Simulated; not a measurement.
# CH9GePSi at 8 levels of theory: results, times and hardware

CH9GePSi (SMILES [CH3][GeH2][SiH2]P) has 13 atoms, and is taken here as neutral and with spin multiplicity 1. A run at the CCSD(T)/def2-TZVPP level (289 basis functions) finished in 13 min, on 4 threads of an AMD EPYC.

Neighbour distances include: Ge–Si 2.38 Å, Ge–C 1.96 Å, Si–P 2.26 Å, Ge–H 1.54 Å. Single points, run with an electronic-structure code. Each one ran with 4 threads of an AMD EPYC.

| Method | Basis | Energy (hartree) | Correlation energy (hartree) | HOMO–LUMO gap (eV) | Dipole (D) | Wall time | Notes |
| --- | --- | --- | --- | --- | --- | --- | --- |
| PBE-D4 | def2-TZVPP (289 functions) | −2750.72662 | – | 5.60 | 1.07 | 17 s | also forces |
| r²SCAN-D4 | def2-TZVPP (289 functions) | −2751.32485 | – | 6.10 | 1.10 | 25 s | also forces |
| B3LYP-D4 | def2-TZVPP (289 functions) | −2751.52615 | – | 7.08 | 1.01 | 34 s | also forces |
| PBE0-D4 | def2-TZVPP (289 functions) | −2750.85407 | – | 7.50 | – | 23 s |  |
| ωB97X-V | def2-TZVPP (289 functions) | −2751.11240 | – | 11.71 | – | 44 s |  |
| B2PLYP | def2-TZVPP (289 functions) | −2750.74777 | – | – | – | 38 s | 20 frozen orbitals |
| MP2 | def2-QZVPP (556 functions) | −2749.27958 | −1.02763 | – | – | 1.9 min | 20 frozen orbitals |
| CCSD(T) | def2-TZVPP (289 functions) | −2749.01493 | −0.82546 | – | – | 13 min | 20 frozen orbitals |

With matching settings and hardware, B2PLYP/def2-TZVPP took about 0.87 times as long as ωB97X-V/def2-TZVPP, and CCSD(T)/def2-TZVPP about 18 times. A ratio under one can come from fewer iterations or a quieter host. No ratio to ωB97X-V/def2-TZVPP is drawn for MP2/def2-QZVPP, since the runs differ in settings.

The CCSD(T)/def2-TZVPP run was launched with `dft run in.yaml --threads 4 --pin off --events-out ev --progress --plain --max-ram 10444MiB`.

Each time is the wall time of a single run on a host shared with other jobs, which makes it rough. The program was a development build of December 2026, and later builds may differ in speed. Unless noted, its times include a search for a lower state from other starts. Results belong to these settings; their convergence is not shown here.
